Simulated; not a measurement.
# How long does MP2 take for CrP3H9Cl3?

CrP3H9Cl3 has 16 atoms, and is taken here as neutral and with spin multiplicity 2. A run at the MP2/def2-TZVP level (321 basis functions) finished in 59 s, on 4 threads of an Arm Neoverse V1, building on an earlier run. Every run below took under five minutes.

Neighbour distances: Cr–Cl 2.28 Å, Cr–P 2.39 Å, P–H 1.42 to 1.44 Å. Single points, computed with an electronic-structure code. Settings: unrestricted; no search from other starts; started from an earlier run. Hardware for each run: 4 threads of an Arm Neoverse V1.

| Method | Basis | Energy (hartree) | Correlation energy (hartree) | Wall time | Notes |
| --- | --- | --- | --- | --- | --- |
| PBE-D4 | def2-TZVP (321 functions) | −3453.51206 | – | 93 s |  |
| r²SCAN-D4 | def2-TZVP (321 functions) | −3454.57972 | – | 99 s |  |
| HF | STO-3G (81 functions) | −3412.32090 | – | 3.0 s |  |
| B3LYP-D4 | def2-TZVP (321 functions) | −3454.92251 | – | 1.8 min |  |
| HSE06-D4 | def2-TZVP (321 functions) | −3453.65440 | – | 1.8 min |  |
| PBE0-D4 | def2-TZVP (321 functions) | −3453.70870 | – | 4.0 min |  |
| MP2 | def2-TZVP (321 functions) | −3450.88261 | −1.48116 | 59 s | 35 frozen orbitals |

No ratio to PBE-D4/def2-TZVP is drawn for the higher levels, because of a start from an earlier run. ⟨S²⟩ of the unrestricted determinant reaches 1.76, against 0.75 for a pure spin state.

The MP2/def2-TZVP run was launched with `dft run in.yaml --threads 4 --pin off --events-out ev --progress --plain --max-ram 9574MiB`.

Times are wall-clock times, each measured once on a shared host, where other jobs can slow it. The times of the program are those of a development build of December 2026. Results belong to these settings; their convergence is not shown here.
